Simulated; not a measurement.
C12O12Ru3 at 6 levels of theory: results, times and hardware

C12O12Ru3 has 27 atoms, and is taken here as neutral and with spin multiplicity 1. A run at the RPA@PBE/def2-SVP level (429 basis functions) took 14 s, on one NVIDIA H100 GPU and 2 threads of an AMD EPYC 7R13 (Zen 3), building on an earlier run. Every run below took under a minute.

Neighbour distances: Ru–Ru 2.88 Å, Ru–C 1.90 to 1.94 Å, C–O 1.16 Å. Single points, computed with an electronic-structure code. Settings: no search from other starts. Hardware for each run: one NVIDIA H100 GPU and 2 threads of an AMD EPYC 7R13 (Zen 3).

Method     Basis                      Energy (hartree)  Correlation energy (hartree)  HOMO–LUMO gap (eV)  Wall time  Notes
PBE-D4     def2-TZVP (864 functions)  −1644.48112       –                             2.88                15 s       density fitting; core potential; started from an earlier run; also forces
r²SCAN-D4  def2-TZVP (864 functions)  −1645.22660       –                             3.08                14 s       density fitting; core potential; started from an earlier run
HF         STO-3G (201 functions)     −14528.21370      –                             9.49                5.0 s
PBE0-D4    def2-TZVP (864 functions)  −1644.19143       –                             4.40                15 s       density fitting; core potential; started from an earlier run; also forces
MP2        def2-SVP (429 functions)   −1639.50223       −5.38504                      –                   9.5 s      24 frozen orbitals; core potential; started from an earlier run
RPA@PBE    def2-SVP (429 functions)   −1641.06470       −7.31099                      –                   14 s       24 frozen orbitals; core potential; started from an earlier run

No ratio to PBE-D4/def2-TZVP is drawn for the higher levels, because of different settings or a start from an earlier run.

The RPA@PBE/def2-SVP run was launched with:
    dft run in.yaml --threads 2 --pin off --events-out ev --progress --plain --max-ram 32768MiB --backend cuda --devices 0, --max-vram 18GiB

Each time is the wall time of a single run on a host shared with other jobs, which makes it rough. Other jobs may have used the GPU too. The program was a development build of December 2026, and later builds may differ in speed. The results hold for the settings shown, and need not be converged.
